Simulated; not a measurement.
# BeSiAs2 at 5 levels of theory: results, times and hardware

The system is a crystal of composition BeSiAs2. A run at the HSE06 level (8 atoms, 4×4×4 k mesh) finished in 2.1 min, on 4 threads of an Arm Neoverse V2. Every run below took under five minutes.

Cell: 8 atoms, space group I-42d, edges of 6.524 Å, angles of 131.7°, 131.7° and 70.6°, 18.93 Å³ per atom. Single points with forces, stress and bands on a path, computed with an electronic-structure code. Settings: no spin polarisation. Each run used 4 threads of an Arm Neoverse V2.
- PBE (plane waves to 420 eV with PAW; 8×8×8 mesh; also fields on a grid): 14 s; gap 1.04 eV, pressure 1.7 GPa, largest force 0.213 eV/Å
- r²SCAN (plane waves to 500 eV with PAW; 8×8×8 mesh): 18 s; gap 1.34 eV, pressure 0.0 GPa, largest force 0.002 eV/Å
- HSE06 (plane waves to 420 eV with PAW; 4×4×4 mesh): 2.1 min; gap 1.67 eV, pressure −0.3 GPa, largest force 0.029 eV/Å
- PBE0 (plane waves to 420 eV with PAW; 4×4×4 mesh): 2.2 min; gap 2.32 eV, pressure −0.4 GPa, largest force 0.013 eV/Å

No ratio to PBE is drawn for r²SCAN, HSE06 or PBE0, since the runs differ in settings.

Starting cell: 8 atoms, space group I-42d, edges of 6.503 Å, angles of 131.8°, 131.8° and 70.6°, 18.73 Å³ per atom. Relaxation of cell and atoms, computed with an electronic-structure code. Settings: plane waves to 500 eV with PAW; a 6×6×6 k mesh; no spin polarisation. r²SCAN+rVV10 took 50 s on 4 threads of an Arm Neoverse V1. Result: relaxed volume 18.79 Å³/atom, gap 1.28 eV.

The HSE06 run was launched with `dft run input.yaml --threads 4 --pin off --max-ram 5529MiB --backend cpu --events-out ev --progress --plain --runs-dir out`.

Times are wall-clock times, each measured once on a host shared with other jobs, which makes it rough. The times of the program are those of a development build of December 2026. Gaps are read on the k mesh, which can miss the band edges. Results belong to these settings; their convergence is not shown here.
